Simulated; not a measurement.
# CHBSi: results and run times by method

CHBSi has 4 atoms, and is taken here with a charge of +1 and with spin multiplicity 4, which need not be its ground state. A run at the CCSDT(Q)/cc-pVDZ level (51 basis functions) finished in 62 s, on 1 thread of an Arm Neoverse V2. Every run below took under five minutes.

Neighbour distances: B–Si 1.91 Å, B–C 1.40 Å, Si–H 1.52 Å. Single points, run with an electronic-structure code. Each one ran with 1 thread of an Arm Neoverse V2.

| Method | Basis | Energy (hartree) | Correlation energy (hartree) | Wall time | Notes |
| --- | --- | --- | --- | --- | --- |
| PBE | cc-pVDZ (51 functions) | −352.20093 | – | 8.0 s | unrestricted |
| r²SCAN | cc-pVDZ (51 functions) | −352.37825 | – | 12 s | unrestricted |
| HF | cc-pVDZ (51 functions) | −351.56026 | – | 2.2 s | unrestricted |
| B3LYP | cc-pVDZ (51 functions) | −352.46172 | – | 4.2 s | unrestricted |
| PBE0 | cc-pVDZ (51 functions) | −352.23256 | – | 4.7 s | unrestricted |
| ωB97M-V | cc-pVDZ (51 functions) | −352.39247 | – | 8.0 s | unrestricted |
| B2PLYP | cc-pVDZ (51 functions) | −352.24088 | – | 7.5 s | 7 frozen orbitals; unrestricted |
| RPA@PBE | cc-pVDZ (51 functions) | −351.92277 | −0.42164 | 9.0 s | 7 frozen orbitals; unrestricted |
| CCSD(T) | cc-pVDZ (51 functions) | −351.78934 | −0.23784 | 15 s | 7 frozen orbitals; restricted open-shell |
| CCSD(T) | 6-31++G** (67 functions) | −351.77147 | −0.23747 | 29 s | 7 frozen orbitals; restricted open-shell |
| CCSDT(Q) | cc-pVDZ (51 functions) | −351.79352 | −0.24202 | 62 s | 7 frozen orbitals; restricted open-shell |

No ratio to PBE/cc-pVDZ is drawn for the higher levels, because of different settings or searches for a lower state. ⟨S²⟩ of the unrestricted determinant reaches 4.29, against 3.75 for a pure spin state. CCSDT(Q)/cc-pVDZ lies 4.18 millihartree below CCSD(T)/cc-pVDZ. The T1 diagnostic reaches 0.080, so coupled cluster is less dependable here than usual.

The CCSDT(Q)/cc-pVDZ run was launched with `dft run in.yaml --threads 1 --pin off --events-out ev --progress --plain --max-ram 2393MiB`.

Times are wall-clock times, each measured once on a host shared with other jobs, which makes it rough. The program was a development build of December 2026, and later builds may differ in speed. Unless noted, its times include a search for a lower state from other starts. The results hold for the settings shown, and need not be converged.
